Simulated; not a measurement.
# How long does CCSDT(Q) take for GeSi2H?

GeSi2H has 4 atoms, and is taken here as neutral and with spin multiplicity 2. A run at the CCSDT(Q)/cc-pVDZ level (68 basis functions) finished in 2.8 min, on 1 thread of an Arm Neoverse V2.

Neighbour distances: Ge–Si 2.24 Å, Si–Si 2.24 Å, Ge–H 1.75 Å, Si–H 1.74 Å. Single points, run with an electronic-structure code. Settings: cc-pVDZ (68 functions). Each one ran with 1 thread of an Arm Neoverse V2.

| Method | Energy (hartree) | Correlation energy (hartree) | Wall time | Notes |
| --- | --- | --- | --- | --- |
| PBE | −2655.84745 | – | 17 s | unrestricted |
| revPBE | −2656.18078 | – | 17 s | unrestricted |
| r²SCAN | −2656.38049 | – | 41 s | unrestricted |
| HF | −2653.66546 | – | 10 s | unrestricted |
| B3LYP | −2656.52721 | – | 11 s | unrestricted |
| PBE0 | −2655.94134 | – | 8.0 s | unrestricted |
| ωB97M-V | −2656.28407 | – | 25 s | unrestricted |
| B2PLYP | −2655.77073 | – | 17 s | 24 frozen orbitals; unrestricted |
| RPA@PBE | −2654.07648 | −0.46361 | 22 s | 24 frozen orbitals; unrestricted |
| MRCISD+Q(9,9) | −2653.95483 | – | 63 s | frozen core; restricted open-shell |
| CCSD(T) | −2653.95390 | −0.28845 | 68 s | 24 frozen orbitals; unrestricted |
| CCSDT(Q) | −2653.96038 | −0.29492 | 2.8 min | 24 frozen orbitals; unrestricted |

No ratio to PBE is drawn for the higher levels, because of different settings or searches for a lower state. ⟨S²⟩ of the unrestricted determinant reaches 1.41, against 0.75 for a pure spin state. CCSDT(Q) lies 6.48 millihartree below CCSD(T). The T1 diagnostic reaches 0.090, so coupled cluster is less dependable here than usual.

Another geometry was used too. Neighbour distances: Ge–Si 2.23 Å, Si–Si 2.24 Å, Ge–H 1.68 Å, Si–H 1.68 Å. The geometry need not be a minimum. Single points, run with an electronic-structure code. Each run used 1 thread of an Arm Neoverse V2.

| Method | Basis | Energy (hartree) | Correlation energy (hartree) | Wall time | Notes |
| --- | --- | --- | --- | --- | --- |
| PBE | cc-pVDZ (68 functions) | −2655.84546 | – | 7.5 s | unrestricted |
| MP2 | STO-3G (37 functions) | −2623.43311 | −0.13411 | 2.2 s | no frozen orbitals; restricted open-shell; also forces |

No ratio is drawn from the two times, since the runs differ in settings.

The CCSDT(Q)/cc-pVDZ run was launched with `dft run in.yaml --threads 1 --pin off --events-out ev --progress --plain --max-ram 2393MiB`.

Each time is the wall time of a single run on a host shared with other jobs, which makes it rough. The times of the program are those of a development build of December 2026. Unless noted, its times include a search for a lower state from other starts. Results belong to these settings; their convergence is not shown here.
